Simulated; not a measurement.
# AlSiO2F: results and run times by method

AlSiO2F (SMILES [O+]#[Si][O+]=[Al-2][F]) has 5 atoms, and is taken here as neutral and with spin multiplicity 1. A run at the r²SCAN-D4/def2-SVP level (78 basis functions) took 2.4 s, on 1 thread of an Arm Neoverse V2. Every run below took under ten seconds.

Neighbour distances: Al–F 1.66 Å, Si–O 1.50 to 1.59 Å, Al–O 1.75 Å. Single points, computed with an electronic-structure code. Each run used 1 thread of an Arm Neoverse V2.

| Method | Basis | Energy (hartree) | HOMO–LUMO gap (eV) | Wall time | Notes |
| --- | --- | --- | --- | --- | --- |
| r²SCAN-D4 | def2-SVP (78 functions) | −781.75883 | 0.89 | 2.4 s | no search from other starts |
| HF | STO-3G (33 functions) | −770.19868 | – | 0.20 s |  |

No ratio is drawn from the two times, since the runs differ in settings.

The r²SCAN-D4/def2-SVP run was launched with `dft run input.yaml --threads 1 --pin off --max-ram 2610MiB --events-out events.jsonl --progress --plain --runs-dir runs`.

Times are wall-clock times, each measured once on a host shared with other jobs, which makes it rough. The program was a development build of December 2026, and later builds may differ in speed. Unless noted, its times include a search for a lower state from other starts. Results belong to these settings; their convergence is not shown here.
